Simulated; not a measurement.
# LiBeB3H4 at 2 levels of theory: results, times and hardware

LiBeB3H4 has 9 atoms, and is taken here as neutral and with spin multiplicity 1. A run at the r²SCAN-D4/def2-SVP level (80 basis functions) needed 1.2 s, on 2 threads of an Arm Neoverse V2. Every run below took under ten seconds.

Neighbour distances include: B–B 1.52 to 1.56 Å, Be–B 1.79 to 1.96 Å, Li–B 2.20 to 2.50 Å, Li–Be 2.42 Å. Single points, run with an electronic-structure code. Each one ran with 2 threads of an Arm Neoverse V2.
- r²SCAN-D4 (def2-SVP, 80 functions; no search from other starts): 1.2 s; energy −98.90416 hartree
- HF (STO-3G, 29 functions): 0.10 s; energy −97.01676 hartree

No ratio is drawn from the two times, since the runs differ in settings.

The r²SCAN-D4/def2-SVP run was launched with `dft run input.yaml --threads 2 --pin off --max-ram 4350MiB --events-out events.jsonl --progress --plain --runs-dir runs`.

Times are wall-clock times, each measured once on a shared host, where other jobs can slow it. The program was a development build of December 2026, and later builds may differ in speed. Unless noted, its times include a search for a lower state from other starts. The results hold for the settings shown, and need not be converged.
